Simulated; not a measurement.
How long does r²SCAN take for CaGaBH2?

CaGaBH2 has 5 atoms, and is taken here as neutral and with spin multiplicity 3, which need not be its ground state. A run at the r²SCAN-D4/def2-SVP level (80 basis functions) needed 4.8 s, on 2 threads of an Arm Neoverse V1.

Neighbour distances: Ca–Ga 2.87 Å, Ga–B 2.27 Å, Ca–B 2.33 Å, Ca–H 1.93 to 1.99 Å. Single points, run with an electronic-structure code. Settings: unrestricted. Each run used 2 threads of an Arm Neoverse V1.

Method     Basis                    Energy (hartree)  Wall time  Notes
r²SCAN-D4  def2-SVP (80 functions)  −2627.87652       4.8 s      no search from other starts
HF         STO-3G (38 functions)    −2596.13982       8.1 s

No cost ratio is given, since the runs differ in settings. ⟨S²⟩ of the unrestricted determinant reaches 2.54, against 2.00 for a pure spin state.

The r²SCAN-D4/def2-SVP run was launched with:
    dft run input.yaml --threads 2 --pin off --max-ram 4350MiB --events-out events.jsonl --progress --plain --runs-dir runs

Each time is the wall time of a single run on a host shared with other jobs, which makes it rough. The program was a development build of December 2026, and later builds may differ in speed. Unless noted, its times include a search for a lower state from other starts. Results belong to these settings; their convergence is not shown here.
